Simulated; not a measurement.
# Timings for Ti24PO47: PBE, HSE06 and more

The system is a supercell of composition Ti24PO47 with a charge of −1 per cell. A run at the HSE06 level (72 atoms, 1×1×1 shifted k mesh) took 6.1 min, on 8 threads of an AMD EPYC 7R43 (Zen 3). Every run below took under ten minutes.

Cell: 72 atoms, edges of 9.183, 9.183 and 8.817 Å, angles of 90°, 10.33 Å³ per atom. Single points with forces, populations and analysis of states, run with an electronic-structure code. Settings: a 1×1×1 shifted k mesh; no spin polarisation; symmetry off.
- PBE (plane waves to 420 eV with PAW): 3.0 s on one NVIDIA H100 GPU and 4 threads of an AMD EPYC 7R13 (Zen 3); gap 1.07 eV, largest force 0.116 eV/Å
- r²SCAN (plane waves to 500 eV with PAW): 5.4 s on one NVIDIA H100 GPU and 4 threads of an AMD EPYC 7R13 (Zen 3); gap 1.26 eV, largest force 0.312 eV/Å
- HSE06 (plane waves to 420 eV with PAW): 6.1 min on 8 threads of an AMD EPYC 7R43 (Zen 3); gap 2.06 eV, largest force 0.487 eV/Å

No ratio to PBE is drawn for r²SCAN or HSE06, since the runs differ in hardware or settings. The gap is 0.99 eV wider with HSE06 than with PBE.

Starting cell: 72 atoms, edges of 9.183, 9.183 and 8.817 Å, angles of 90°, 10.33 Å³ per atom. Its atoms' positions may differ from those above. Relaxation of the atoms, computed with an electronic-structure code. Further output: populations and analysis of states. Settings: plane waves to 420 eV with PAW; a 1×1×1 shifted k mesh; no spin polarisation; symmetry off. HSE06 took 42 s on one NVIDIA GB200 GPU and 8 threads of an Arm Neoverse V2. Result: gap 2.21 eV.

The HSE06 (single point) run was launched with `dft run in.yaml --threads 8 --pin off --max-ram 15200MiB --runs-dir r --events-out ev --progress --plain`.

Each time is the wall time of a single run on a host shared with other jobs, which makes it rough. Other jobs may have used the GPU too. The program was a development build of December 2026, and later builds may differ in speed. Gaps lie between the cell's highest filled and lowest empty level on the k mesh. The 1×1×1 mesh is coarse, and a denser one would cost more. Results belong to these settings; their convergence is not shown here.
